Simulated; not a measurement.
# The cost of calculations on LuNi4B

The system is a periodic cell of composition LuNi4B. A run at the r²SCAN level (36 atoms, 3×3×3 k mesh) needed 47 s, on 8 threads of an Arm Neoverse V1.

Cell: 36 atoms, space group P6/mmm, edges of 8.424 Å, angles of 60.3°, 11.82 Å³ per atom. Single point with forces and stress, run with an electronic-structure code. Settings: plane waves to 500 eV with PAW; a 3×3×3 k mesh; no spin polarisation. r²SCAN took 47 s on 8 threads of an Arm Neoverse V1. Result: no gap, pressure 0.0 GPa.

Another cell: 36 atoms, space group P6/mmm, edges of 8.515 Å, angles of 60.3°, 12.20 Å³ per atom. Single point with forces and stress, run with an electronic-structure code. Settings: plane waves to 420 eV with PAW; a 3×3×3 k mesh; no spin polarisation. PBE took 8.8 s on 8 threads of an Intel Xeon 6975P-C (Granite Rapids). Result: no gap, pressure 0.0 GPa.

The r²SCAN run was launched with `dft run input.yaml --threads 8 --pin off --max-ram 14336MiB --backend cpu --events-out ev --progress --plain --runs-dir out`.

Times are wall-clock times, each measured once on a host shared with other jobs, which makes it rough. The times of the program are those of a development build of December 2026. Results belong to these settings; their convergence is not shown here.
